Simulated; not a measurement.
# What PBE and B3LYP cost for C4H4PdS4

C4H4PdS4 has 13 atoms, and is taken here as neutral and with spin multiplicity 3, which need not be its ground state. A run at the B3LYP-D4/def2-TZVP level (336 basis functions) took 42 s, on 4 threads of an Intel Xeon at 2.5 GHz, building on an earlier run.

Neighbour distances: Pd–S 2.33 Å, C–S 1.70 Å, C–C 1.39 Å, C–H 1.10 Å. Single points, run with an electronic-structure code. Settings: def2-TZVP (336 functions); unrestricted; no search from other starts; core potential; started from an earlier run. Each run used 4 threads of an Intel Xeon at 2.5 GHz.
- PBE-D4: 21 s; energy −1874.88217 hartree
- r²SCAN-D4: 48 s; energy −1875.56674 hartree
- HF: 60 s; energy −1871.07640 hartree
- B3LYP-D4: 42 s; energy −1875.83277 hartree
- PBE0-D4: 43 s; energy −1874.95874 hartree

No ratio to PBE-D4 is drawn for r²SCAN-D4, B3LYP-D4 or PBE0-D4, because of a start from an earlier run.

The B3LYP-D4 run was launched with `dft run in.yaml --threads 4 --pin off --events-out ev --progress --plain --max-ram 4787MiB`.

Times are wall-clock times, each measured once on a host shared with other jobs, which makes it rough. The times of the program are those of a development build of December 2026. The results hold for the settings shown, and need not be converged.
